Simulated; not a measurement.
# How long does CCSD(T) take for C3H3NSi?

C3H3NSi (SMILES C#C[SiH2]C#N) has 8 atoms, and is taken here as neutral and with spin multiplicity 1. A run at the CCSD(T)/def2-TZVPP level (208 basis functions) finished in 84 s, on 2 threads of an Arm Neoverse V2. Every run below took under five minutes.

Neighbour distances include: Si–C 1.81 to 1.85 Å, C–N 1.15 Å, C–C 1.20 Å, Si–H 1.48 Å. Single points, run with an electronic-structure code. Each one ran with 2 threads of an Arm Neoverse V2.

| Method | Basis | Energy (hartree) | Correlation energy (hartree) | HOMO–LUMO gap (eV) | Dipole (D) | Wall time | Notes |
| --- | --- | --- | --- | --- | --- | --- | --- |
| LDA | def2-TZVPP (208 functions) | −457.67633 | – | 5.64 | – | 1.5 s |  |
| revPBE-D4 | def2-TZVPP (208 functions) | −460.27911 | – | 5.74 | – | 2.3 s |  |
| B97M-V | def2-TZVPP (208 functions) | −460.28813 | – | 6.20 | – | 9.5 s |  |
| r²SCAN-D4 | def2-TZVPP (208 functions) | −460.23916 | – | 6.16 | 3.77 | 5.5 s | also forces |
| BHLYP-D4 | def2-TZVPP (208 functions) | −460.27571 | – | 10.03 | – | 3.3 s |  |
| HSE06-D4 | def2-TZVPP (208 functions) | −460.02016 | – | 7.10 | – | 3.5 s |  |
| PBE0-D4 | def2-TZVPP (208 functions) | −460.03625 | – | 7.89 | – | 3.2 s |  |
| PBE-QIDH | def2-TZVPP (208 functions) | −459.92016 | – | – | – | 6.5 s | 9 frozen orbitals |
| MP2 | def2-QZVPP (388 functions) | −459.57052 | −0.79767 | – | – | 23 s | 9 frozen orbitals |
| RPA@PBE | def2-TZVPP (208 functions) | −459.91286 | −1.20762 | – | – | 5.5 s | 9 frozen orbitals |
| CCSD(T) | def2-TZVPP (208 functions) | −459.56795 | −0.81071 | – | – | 84 s | 9 frozen orbitals |

On like hardware and at like settings, PBE-QIDH/def2-TZVPP took about 4.3 times as long as LDA/def2-TZVPP, RPA@PBE/def2-TZVPP about 3.7 times and CCSD(T)/def2-TZVPP about 56 times. No ratio to LDA/def2-TZVPP is drawn for r²SCAN-D4/def2-TZVPP or MP2/def2-QZVPP, since the runs differ in settings.

The CCSD(T)/def2-TZVPP run was launched with `dft run in.yaml --threads 2 --pin off --events-out ev --progress --plain --max-ram 4352MiB`.

Times are wall-clock times, each measured once on a shared host, where other jobs can slow it. The program was a development build of December 2026, and later builds may differ in speed. Unless noted, its times include a search for a lower state from other starts. The results hold for the settings shown, and need not be converged.
